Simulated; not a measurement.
# What HF and r²SCAN cost for C3H3FMgO2

C3H3FMgO2 has 10 atoms, and is taken here as neutral and with spin multiplicity 3, which need not be its ground state. A run at the r²SCAN-D4/def2-SVP level (117 basis functions) needed 6.3 s, on 2 threads of an Arm Neoverse V1. Every run below took under ten seconds.

Neighbour distances include: Mg–F 1.74 Å, Mg–O 1.88 to 2.54 Å, Mg–C 2.13 Å, C–O 1.27 to 1.45 Å. Single points, computed with an electronic-structure code. Settings: unrestricted. Each one ran with 2 threads of an Arm Neoverse V1.
- r²SCAN-D4 (def2-SVP, 117 functions; no search from other starts): 6.3 s; energy −565.78593 hartree
- HF (STO-3G, 42 functions): 0.85 s; energy −556.64852 hartree

No ratio is drawn from the two times, since the runs differ in settings.

The r²SCAN-D4/def2-SVP run was launched with `dft run input.yaml --threads 2 --pin off --max-ram 5220MiB --events-out events.jsonl --progress --plain --runs-dir runs`.

Each time is the wall time of a single run on a shared host, where other jobs can slow it. The program was a development build of December 2026, and later builds may differ in speed. Unless noted, its times include a search for a lower state from other starts. The results hold for the settings shown, and need not be converged.
